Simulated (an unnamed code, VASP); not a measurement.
# How long does r²SCAN take for Na15SrS8?

The system is a supercell of composition Na15SrS8 with a charge of +1 per cell. A run at the r²SCAN level (24 atoms, 3×3×3 k mesh) finished in 62 min in VASP, with 1 MPI rank on an Intel Xeon 6975P-C (Granite Rapids).

Starting cell: 24 atoms, edges of 9.354, 10.908 and 8.266 Å, angles of 56.4°, 76.2° and 47.4°, 21.00 Å³ per atom. Relaxation of the atoms, run with the unnamed code. Further output: populations and field gradients. Settings: plane waves to 420 eV with PAW; a 3×3×3 k mesh; no spin polarisation; PBE. Result: gap 2.36 eV.

Cell: 24 atoms, edges of 9.354, 10.908 and 8.266 Å, angles of 56.4°, 76.2° and 47.4°, 21.00 Å³ per atom. Its atoms' positions may differ from those above. Single point with forces, stress and field gradients, computed with VASP 6.6.1. Settings: plane waves to 520 eV with PAW (Na_pv, S, Sr_sv); a 3×3×3 k mesh; no spin polarisation. r²SCAN took 62 min with 1 MPI rank on an Intel Xeon 6975P-C (Granite Rapids). Result: largest force 0.055 eV/Å.

The time of r²SCAN includes a first step with PBE, which took 11 min.

Each step of the r²SCAN run was launched with `mpirun -np 1 vasp_std > vasp.out`.

Each time is the wall time of a single run on a shared host, where other jobs can slow it. The unnamed code was a development build of December 2026. Gaps lie between the cell's highest filled and lowest empty level on the k mesh. The results hold for the settings shown, and need not be converged.
